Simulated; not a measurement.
# Timings for CH3NSi2: HF and r²SCAN

CH3NSi2 (SMILES N#[Si]C=[SiH2]) has 7 atoms, and is taken here as neutral and with spin multiplicity 1. A run at the r²SCAN-D4/def2-SVP level (79 basis functions) finished in 1.9 s, on 1 thread of an Intel Xeon at 2.7 GHz.

Neighbour distances: Si–N 1.56 Å, Si–C 1.77 to 1.84 Å, Si–H 1.46 Å, C–H 1.09 Å. Single points, computed with an electronic-structure code. Each one ran with 1 thread of an Intel Xeon at 2.7 GHz.
- r²SCAN-D4 (def2-SVP, 79 functions; no search from other starts): 1.9 s; energy −673.12288 hartree, HOMO–LUMO gap 2.34 eV
- HF (STO-3G, 31 functions): 0.28 s; energy −663.82283 hartree

No ratio is drawn from the two times, since the runs differ in settings.

The r²SCAN-D4/def2-SVP run was launched with `dft run input.yaml --threads 1 --pin off --max-ram 2610MiB --events-out events.jsonl --progress --plain --runs-dir runs`.

Each time is the wall time of a single run on a shared host, where other jobs can slow it. The times of the program are those of a development build of December 2026. Unless noted, its times include a search for a lower state from other starts. Results belong to these settings; their convergence is not shown here.
